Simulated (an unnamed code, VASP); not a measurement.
# In11Ga5As5P11 at 2 levels of theory: results, times and hardware

The system is an interface cell of composition In11Ga5As5P11. A run at the HSE06 level (32 atoms, 4×3×1 k mesh) finished in 52 s in the unnamed code, on one NVIDIA GB300 GPU and 8 threads of an Arm Neoverse V2.

Cell: 32 atoms, edges of 4.156, 5.878 and 32.658 Å, angles of 90°. Single point with forces, populations and analysis of states, computed with the unnamed code. Settings: plane waves to 420 eV with PAW; a 4×3×1 k mesh; no spin polarisation. HSE06 took 52 s on one NVIDIA GB300 GPU and 8 threads of an Arm Neoverse V2. Result: gap 1.15 eV, largest force 0.027 eV/Å.

The cell is the same as above. Single point with forces and stress, computed with VASP 6.6.1. Settings: plane waves to 400 eV with PAW (As, Ga_d, In_d, P); a 6×4×1 k mesh; no spin polarisation; PBEsol. Result: gap 0.29 eV, largest force 0.014 eV/Å.

The HSE06 run was launched with `dft run in.yaml --threads 8 --pin off --max-ram 118750MiB --runs-dir r --events-out ev --progress --plain --backend cuda --devices 0,`.

Each time is the wall time of a single run on a host shared with other jobs, which makes it rough. Other jobs may have used the GPU too. The unnamed code was a development build of December 2026, and later builds may differ in speed. Gaps lie between the cell's highest filled and lowest empty level on the k mesh. The results hold for the settings shown, and need not be converged.
